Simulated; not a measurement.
# Nb3Te4 at 3 levels of theory: results, times and hardware

Nb3Te4 has 7 atoms, and is taken here as neutral and with spin multiplicity 2. A run at the PBE0-D4/def2-TZVP level (320 basis functions) finished in 2.6 min, on 6 threads of an Intel Xeon at 2.5 GHz. Every run below took under five minutes.

Neighbour distances: Nb–Te 2.68 to 2.77 Å, Nb–Nb 2.67 Å. Single points, computed with an electronic-structure code. Settings: def2-TZVP (320 functions); unrestricted; no search from other starts; core potential. Hardware for each run: 6 threads of an Intel Xeon at 2.5 GHz.
- PBE-D4 (started from an earlier run): 26 s; energy −1243.47787 hartree
- r²SCAN-D4 (started from an earlier run): 64 s; energy −1243.91069 hartree
- PBE0-D4: 2.6 min; energy −1243.40746 hartree

No ratio to PBE-D4 is drawn for r²SCAN-D4 or PBE0-D4, because of different settings or a start from an earlier run.

The PBE0-D4 run was launched with `dft run in.yaml --threads 6 --pin off --events-out ev --progress --plain --max-ram 7833MiB`.

Each time is the wall time of a single run on a shared host, where other jobs can slow it. The times of the program are those of a development build of December 2026. The results hold for the settings shown, and need not be converged.
